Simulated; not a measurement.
Timings for CH2CuKOSi: HF and r²SCAN

CH2CuKOSi has 7 atoms, and is taken here as neutral and with spin multiplicity 1. A run at the r²SCAN-D4/def2-SVP level (111 basis functions) needed 5.4 s, on 2 threads of an Arm Neoverse V1. Every run below took under ten seconds.

Neighbour distances include: K–Cu 2.90 Å, Cu–C 1.97 Å, K–C 3.08 Å, Si–O 1.51 Å. Single points, computed with an electronic-structure code. Each one ran with 2 threads of an Arm Neoverse V1.

Method     Basis                     Energy (hartree)  Wall time  Notes
r²SCAN-D4  def2-SVP (111 functions)  −2643.81820       5.4 s      no search from other starts
HF         STO-3G (52 functions)     −2611.20339       2.9 s

No cost ratio is given, since the runs differ in settings.

The r²SCAN-D4/def2-SVP run was launched with:
    dft run input.yaml --threads 2 --pin off --max-ram 4350MiB --events-out events.jsonl --progress --plain --runs-dir runs

Each time is the wall time of a single run on a shared host, where other jobs can slow it. The program was a development build of December 2026, and later builds may differ in speed. Unless noted, its times include a search for a lower state from other starts. Results belong to these settings; their convergence is not shown here.
